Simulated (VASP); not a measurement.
What PBE and r²SCAN cost for Na3VSO3

The system is a crystal of composition Na3VSO3. A run at the r²SCAN level (16 atoms, 4×4×4 k mesh) finished in 22 min in VASP, with 1 MPI rank on an Intel Xeon Platinum 8488C (Sapphire Rapids).

Cell: 16 atoms, space group R3c, edges of 6.484 Å, angles of 83.8°, 16.77 Å³ per atom. Single points with forces, stress and field gradients, computed with VASP 6.6.1. Settings: plane waves to 520 eV with PAW (Na_pv, O, S, V_sv); a 4×4×4 k mesh; no spin polarisation.

Method  Gap (eV)  Pressure (GPa)  Largest force (eV/Å)  Wall time  Hardware
PBE     2.89      −1.6            0.650                 4.3 min    1 MPI rank, AMD EPYC 7R13 (Zen 3)
r²SCAN  3.21      −4.1            0.978                 22 min     1 MPI rank, Intel Xeon Platinum 8488C (Sapphire Rapids)

No ratio is drawn from the two times, since the runs differ in hardware and settings. From PBE to r²SCAN the gap goes from 2.89 to 3.21 eV. The forces show that the atoms are well away from equilibrium. The time of r²SCAN includes a first step with PBE, which took 5.4 min.

Each step of the r²SCAN run was launched with:
    mpirun -np 1 vasp_std > vasp.out

Times are wall-clock times, each measured once on a shared host, where other jobs can slow it. Gaps are read on the k mesh, which can miss the band edges. The results hold for the settings shown, and need not be converged.
